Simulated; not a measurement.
# What r²SCAN and PBE0 cost for GeSi2H3OF

GeSi2H3OF (SMILES F[SiH]1[O+]=[Ge-][SiH2]1) has 8 atoms, and is taken here as neutral and with spin multiplicity 3, which need not be its ground state. A run at the PBE0/def2-TZVPD level (247 basis functions) took 20 s, on 2 threads of an Arm Neoverse V1. Every run below took under a minute.

Neighbour distances include: Ge–Si 2.55 Å, Ge–O 1.82 Å, Si–Si 2.34 Å, Si–F 1.63 Å. Single point, run with an electronic-structure code. Settings: def2-TZVPD (247 functions); unrestricted. PBE0 took 20 s on 2 threads of an Arm Neoverse V1. Result: energy −2832.33366 hartree.

Another geometry was used too. Neighbour distances include: Ge–Si 2.53 Å, Ge–O 1.78 Å, Si–Si 2.32 Å, Si–F 1.62 Å. Single point, computed with an electronic-structure code. Settings: def2-SVP (111 functions); unrestricted; no search from other starts. r²SCAN-D4 took 5.4 s on 2 threads of an Arm Neoverse V1. Result: energy −2832.16998 hartree.

The PBE0/def2-TZVPD run was launched with `dft run input.yaml --threads 2 --pin off --max-ram 4350MiB --events-out events.jsonl --progress --plain --runs-dir runs`.

Times are wall-clock times, each measured once on a shared host, where other jobs can slow it. The program was a development build of December 2026, and later builds may differ in speed. Unless noted, its times include a search for a lower state from other starts. The results hold for the settings shown, and need not be converged.
